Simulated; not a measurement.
# The cost of calculations on Si4O4

Si4O4 has 8 atoms, and is taken here as neutral and with spin multiplicity 1. A run at the CCSD(T)/def2-SVP level (128 basis functions) took 12 s, on 4 threads of an Arm Neoverse V2, building on an earlier run.

Neighbour distances: Si–Si 2.42 to 2.46 Å, Si–O 1.53 to 1.71 Å. Single points, run with an electronic-structure code. Settings: no search from other starts; started from an earlier run. Each run used 4 threads of an Arm Neoverse V2.

| Method | Basis | Energy (hartree) | Correlation energy (hartree) | HOMO–LUMO gap (eV) | Dipole (D) | Wall time | Notes |
| --- | --- | --- | --- | --- | --- | --- | --- |
| BLYP-D4 | def2-TZVP (272 functions) | −1459.22282 | – | 2.16 | – | 3.1 s |  |
| PBE-D4 | def2-TZVP (272 functions) | −1458.33148 | – | 2.16 | 5.40 | 4.0 s | also forces |
| r²SCAN-D4 | def2-TZVP (272 functions) | −1458.94852 | – | 2.43 | – | 7.5 s |  |
| CAM-B3LYP-D4 | def2-TZVP (272 functions) | −1459.12666 | – | 6.21 | – | 6.5 s |  |
| PBE0-D4 | def2-TZVP (272 functions) | −1458.39170 | – | 4.00 | – | 6.0 s |  |
| CCSD(T) | def2-SVP (128 functions) | −1455.78298 | −1.14629 | – | – | 12 s | 24 frozen orbitals |

No ratio to PBE-D4/def2-TZVP is drawn for the higher levels, since the runs differ in settings.

The CCSD(T)/def2-SVP run was launched with `dft run in.yaml --threads 4 --pin off --events-out ev --progress --plain --max-ram 4787MiB`.

Each time is the wall time of a single run on a shared host, where other jobs can slow it. The times of the program are those of a development build of December 2026. Results belong to these settings; their convergence is not shown here.
